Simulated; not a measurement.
What MP2 and CCSD(T) cost for C2H5Cl2Ga

C2H5Cl2Ga (SMILES Cl[CH2][GaH][CH2]Cl) has 10 atoms, and is taken here as neutral and with spin multiplicity 1. A run at the CCSD(T)/def2-SVP level (121 basis functions) needed 17 s, on 2 threads of an Intel Xeon Platinum 8259CL (Cascade Lake).

Neighbour distances: Ga–C 1.97 Å, C–Cl 1.82 Å, Ga–H 1.56 Å, C–H 1.10 Å. Single points, computed with an electronic-structure code. Each run used 2 threads of an Intel Xeon Platinum 8259CL (Cascade Lake).

Method   Basis                       Energy (hartree)  Correlation energy (hartree)  Wall time  Notes
MP2      def2-TZVPP (264 functions)  −2921.88989       −0.95718                      11 s       21 frozen orbitals
CCSD(T)  def2-SVP (121 functions)    −2921.11137       −0.83229                      17 s       21 frozen orbitals

No cost ratio is given, since the runs differ in settings.

The CCSD(T)/def2-SVP run was launched with:
    dft run input.yaml --threads 2 --pin off --max-ram 5220MiB --events-out events.jsonl --progress --plain --runs-dir runs

Each time is the wall time of a single run on a host shared with other jobs, which makes it rough. The program was a development build of December 2026, and later builds may differ in speed. Unless noted, its times include a search for a lower state from other starts. Results belong to these settings; their convergence is not shown here.
